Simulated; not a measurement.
# TaTe4: results and run times by method

The system is a crystal of composition TaTe4. A run at the r²SCAN level (10 atoms, 6×6×6 k mesh) needed 5.2 min, on 2 threads of an Arm Neoverse V2. Every run below took under ten minutes.

Cell: 10 atoms, space group P4/mcc, edges of 6.642, 6.642 and 6.923 Å, angles of 90°, 30.54 Å³ per atom. Single points with forces, stress, bands on a path, DOS, Bader charges, populations and fields on a grid, computed with an electronic-structure code. Settings: a 6×6×6 k mesh; no spin polarisation. Each run used 2 threads of an Arm Neoverse V2.

| Method | Basis | Gap (eV) | Pressure (GPa) | Largest force (eV/Å) | Wall time |
| --- | --- | --- | --- | --- | --- |
| LDA | PAW, 420 eV | none | −4.4 | 0.356 | 2.8 min |
| PBE | PAW, 420 eV | none | 0.0 | 0.001 | 3.1 min |
| r²SCAN | PAW, 500 eV | none | −0.7 | 0.130 | 5.2 min |

No ratio to PBE is drawn for r²SCAN, since the runs differ in settings.

The r²SCAN run was launched with `dft run input.yaml --threads 2 --pin off --max-ram 5120MiB --backend cpu --events-out ev --progress --plain --runs-dir out`.

Times are wall-clock times, each measured once on a host shared with other jobs, which makes it rough. The program was a development build of December 2026, and later builds may differ in speed. The results hold for the settings shown, and need not be converged.
